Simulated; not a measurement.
# CSi2 at 9 levels of theory: results, times and hardware

CSi2 has 3 atoms, and is taken here as neutral and with spin multiplicity 5, which need not be its ground state. A run at the RPA@PBE/def2-TZVP level (105 basis functions) took 3.4 s, on 4 threads of an Arm Neoverse V2, building on an earlier run. Every run below took under ten seconds.

Neighbour distances: Si–C 1.75 to 1.80 Å. Single points, computed with an electronic-structure code. Settings: def2-TZVP (105 functions); unrestricted; no search from other starts; started from an earlier run. Each one ran with 4 threads of an Arm Neoverse V2.

| Method | Energy (hartree) | Correlation energy (hartree) | Wall time | Notes |
| --- | --- | --- | --- | --- |
| PBE-D4 | −616.50933 | – | 2.3 s |  |
| revPBE-D4 | −616.73404 | – | 3.4 s |  |
| r²SCAN-D4 | −616.76758 | – | 6.5 s |  |
| HF | −615.53066 | – | 1.7 s |  |
| B3LYP-D4 | −616.87755 | – | 5.5 s |  |
| r²SCAN0-D4 | −616.74515 | – | 4.1 s |  |
| r²SCANh-D4 | −616.75400 | – | 4.6 s |  |
| MP2 | −615.77083 | −0.24016 | 1.4 s | 11 frozen orbitals |
| RPA@PBE | −616.01499 | −0.56310 | 3.4 s | 11 frozen orbitals |

No ratio to PBE-D4 is drawn for the higher levels, because of a start from an earlier run.

The RPA@PBE run was launched with `dft run in.yaml --threads 4 --pin off --events-out ev --progress --plain --max-ram 3916MiB`.

Times are wall-clock times, each measured once on a shared host, where other jobs can slow it. The program was a development build of December 2026, and later builds may differ in speed. The results hold for the settings shown, and need not be converged.
